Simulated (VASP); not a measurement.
# The cost of calculations on Fe3C

The system is a periodic cell of composition Fe3C. A run at the r²SCAN level (16 atoms, 3×2×2 k mesh) finished in 25 min in VASP, with 1 MPI rank on an Intel Xeon.

Cell: 16 atoms, space group P1, edges of 4.523, 5.088 and 6.785 Å, angles of 91.6°, 90.4° and 89.9°, 9.76 Å³ per atom. Single points with forces, stress and populations, run with VASP 6.6.1. Settings: a 3×2×2 k mesh; spin-polarised. Each run used 1 MPI rank on an Intel Xeon.
- PBE (plane waves to 600 eV with PAW (C, Fe); also fields on a grid): 8.5 min; no gap, pressure −5.5 GPa, largest force 1.610 eV/Å, net moment 22.03 μB
- r²SCAN (plane waves to 660 eV with PAW (C, Fe)): 25 min; no gap, pressure −2.0 GPa, largest force 1.759 eV/Å, net moment 26.77 μB

No cost ratio is given, since the runs differ in settings. The forces show that the atoms are well away from equilibrium. The time of r²SCAN includes a first step with PBE, which took 9.5 min.

Each step of the r²SCAN run was launched with `mpirun -np 1 vasp_std > vasp.out`.

Times are wall-clock times, each measured once on a host shared with other jobs, which makes it rough. The 3×2×2 mesh is coarse, and a denser one would cost more. Results belong to these settings; their convergence is not shown here.
